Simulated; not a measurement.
# The cost of calculations on CHAlBCl

CHAlBCl (SMILES [Cl][Al]1[B]=[CH]1) has 5 atoms, and is taken here as neutral and with spin multiplicity 1. A run at the CCSD(T)/def2-TZVPP level (160 basis functions) finished in 23 s, on 1 thread of an Intel Xeon Platinum 8488C (Sapphire Rapids).

Neighbour distances include: Al–Cl 2.04 Å, Al–C 2.10 Å, Al–B 1.92 Å, B–C 1.39 Å. Single points, computed with an electronic-structure code. Hardware for each run: 1 thread of an Intel Xeon Platinum 8488C (Sapphire Rapids).

| Method | Basis | Energy (hartree) | Wall time | Notes |
| --- | --- | --- | --- | --- |
| r²SCAN-D4 | def2-SVP (69 functions) | −765.78251 | 1.1 s | no search from other starts |
| HF | STO-3G (29 functions) | −755.84964 | 0.14 s |  |

No cost ratio is given, since the runs differ in settings.

Another geometry was used too. Neighbour distances include: Al–Cl 2.09 Å, Al–C 2.00 Å, Al–B 1.92 Å, B–C 1.39 Å. Single point, computed with an electronic-structure code. Settings: def2-TZVPP (160 functions). CCSD(T) (12 frozen orbitals) took 23 s on 1 thread of an Intel Xeon Platinum 8488C (Sapphire Rapids). Result: energy −765.11612 hartree, correlation energy −0.56589 hartree.

The CCSD(T)/def2-TZVPP run was launched with `dft run input.yaml --threads 1 --pin off --max-ram 2610MiB --events-out events.jsonl --progress --plain --runs-dir runs`.

Each time is the wall time of a single run on a shared host, where other jobs can slow it. The program was a development build of December 2026, and later builds may differ in speed. Unless noted, its times include a search for a lower state from other starts. The results hold for the settings shown, and need not be converged.
